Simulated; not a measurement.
# CH2BrNSi at 11 levels of theory: results, times and hardware

CH2BrNSi (SMILES Br[SiH]1C=N1) has 6 atoms, and is taken here as neutral and with spin multiplicity 1. A run at the CCSD(T)/def2-TZVPP level (180 basis functions) took 33 s, on 2 threads of an Intel Xeon Platinum 8559C (Emerald Rapids).

Neighbour distances include: Si–Br 2.19 Å, Si–N 1.77 Å, Si–C 1.76 Å, C–N 1.28 Å. Single points, computed with an electronic-structure code. Hardware for each run: 2 threads of an Intel Xeon Platinum 8559C (Emerald Rapids).

| Method | Basis | Energy (hartree) | Correlation energy (hartree) | HOMO–LUMO gap (eV) | Dipole (D) | Wall time | Notes |
| --- | --- | --- | --- | --- | --- | --- | --- |
| LDA | def2-TZVPP (180 functions) | −2952.22728 | – | 3.26 | – | 0.85 s |  |
| BLYP-D4 | def2-TZVPP (180 functions) | −2957.75137 | – | 3.41 | – | 1.3 s |  |
| B97M-V | def2-TZVPP (180 functions) | −2957.20022 | – | 4.03 | – | 6.0 s |  |
| r²SCAN-D4 | def2-TZVPP (180 functions) | −2957.65141 | – | 3.82 | 1.74 | 2.8 s | also forces |
| HSE06-D4 | def2-TZVPP (180 functions) | −2957.21082 | – | 4.99 | – | 2.4 s |  |
| LC-ωPBE | def2-TZVPP (180 functions) | −2957.22393 | – | 10.91 | – | 1.9 s |  |
| PBE0-D4 | def2-TZVPP (180 functions) | −2957.21775 | – | 5.78 | – | 1.9 s |  |
| PBE-QIDH | def2-TZVPP (180 functions) | −2956.80170 | – | – | – | 3.8 s | 16 frozen orbitals |
| MP2 | def2-QZVPP (333 functions) | −2956.01430 | −1.08554 | – | – | 13 s | 16 frozen orbitals |
| RPA@PBE | def2-TZVPP (180 functions) | −2955.96710 | −1.15298 | – | – | 3.2 s | 16 frozen orbitals |
| CCSD(T) | def2-TZVPP (180 functions) | −2955.65481 | −0.78883 | – | – | 33 s | 16 frozen orbitals |

At the same numerical settings on the same kind of machine, PBE-QIDH/def2-TZVPP took about 2.9 times as long as BLYP-D4/def2-TZVPP, RPA@PBE/def2-TZVPP about 2.4 times and CCSD(T)/def2-TZVPP about 25 times. No ratio to BLYP-D4/def2-TZVPP is drawn for r²SCAN-D4/def2-TZVPP or MP2/def2-QZVPP, since the runs differ in settings.

The CCSD(T)/def2-TZVPP run was launched with `dft run in.yaml --threads 2 --pin off --events-out ev --progress --plain --max-ram 4352MiB`.

Times are wall-clock times, each measured once on a host shared with other jobs, which makes it rough. The program was a development build of December 2026, and later builds may differ in speed. Unless noted, its times include a search for a lower state from other starts. The results hold for the settings shown, and need not be converged.
